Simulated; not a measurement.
# How long does B3LYP take for CBrClSi?

CBrClSi has 4 atoms, and is taken here as neutral and with spin multiplicity 1. A run at the B3LYP-D4/def2-TZVPP level (163 basis functions) took 7.5 s, on 2 threads of an Arm Neoverse V1.

Neighbour distances: Br–Cl 2.48 Å, Si–Cl 2.07 Å, Si–C 1.75 Å. Single points, computed with an electronic-structure code. Settings: def2-TZVPP (163 functions). Each run used 2 threads of an Arm Neoverse V1.
- PBE-D4: 7.5 s; energy −3360.99612 hartree
- r²SCAN-D4: 14 s; energy −3361.64805 hartree
- B3LYP-D4: 7.5 s; energy −3361.80640 hartree
- PBE0-D4: 6.5 s; energy −3361.11141 hartree, HOMO–LUMO gap 1.77 eV
- ωB97M-V: 41 s; energy −3361.51453 hartree

With matching settings and hardware, r²SCAN-D4 took about 1.8 times as long as PBE-D4, and ωB97M-V about 5.4 times.

The B3LYP-D4 run was launched with `dft run in.yaml --threads 2 --pin off --events-out ev --progress --plain --max-ram 4352MiB`.

Each time is the wall time of a single run on a host shared with other jobs, which makes it rough. The times of the program are those of a development build of December 2026. Unless noted, its times include a search for a lower state from other starts. The results hold for the settings shown, and need not be converged.
